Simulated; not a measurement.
# What HF and r²SCAN cost for C5H6N2

C5H6N2 (SMILES C=Nc1cc[nH]c1) has 13 atoms, and is taken here as neutral and with spin multiplicity 1. A run at the r²SCAN-D4/def2-SVP level (128 basis functions) finished in 4.2 s, on 2 threads of an Intel Xeon. Every run below took under ten seconds.

Neighbour distances: C–N 1.26 to 1.38 Å, C–C 1.36 to 1.43 Å, N–H 1.01 Å, C–H 1.07 to 1.09 Å. Single points, run with an electronic-structure code. Each one ran with 2 threads of an Intel Xeon.

| Method | Basis | Energy (hartree) | Wall time | Notes |
| --- | --- | --- | --- | --- |
| r²SCAN-D4 | def2-SVP (128 functions) | −303.21002 | 4.2 s | no search from other starts |
| HF | STO-3G (41 functions) | −297.91251 | 0.64 s |  |

No cost ratio is given, since the runs differ in settings.

The r²SCAN-D4/def2-SVP run was launched with `dft run input.yaml --threads 2 --pin off --max-ram 4350MiB --events-out events.jsonl --progress --plain --runs-dir runs`.

Each time is the wall time of a single run on a shared host, where other jobs can slow it. The program was a development build of December 2026, and later builds may differ in speed. Unless noted, its times include a search for a lower state from other starts. Results belong to these settings; their convergence is not shown here.
